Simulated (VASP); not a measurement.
# What PBEsol and r²SCAN cost for Si65

The system is a supercell of composition Si65 with a charge of +2 per cell. A run at the r²SCAN level (65 atoms, 1×1×1 shifted k mesh) took 1.8 h in VASP, with 1 MPI rank on a virtual AMD Turin.

Cell: 65 atoms, edges of 10.866 Å, angles of 90°, 19.74 Å³ per atom. Single points with forces, stress and fields on a grid, computed with VASP 6.6.1. Settings: plane waves to 520 eV with PAW (Si); a 1×1×1 shifted k mesh; no spin polarisation; symmetry off.

| Method | Largest force (eV/Å) | Wall time | Hardware |
| --- | --- | --- | --- |
| PBEsol | 0.228 | 26 min | 1 MPI rank, Intel Xeon Platinum 8259CL (Cascade Lake) |
| r²SCAN | 0.331 | 1.8 h | 1 MPI rank, virtual AMD Turin |

No cost ratio is given, since the runs differ in hardware. The time of r²SCAN includes a first step with PBE, which took 23 min. A busy host probably lengthened the run of r²SCAN.

Each step of the r²SCAN run was launched with `mpirun -np 1 vasp_std > vasp.out`.

Times are wall-clock times, each measured once on a host shared with other jobs, which makes it rough. The results hold for the settings shown, and need not be converged.
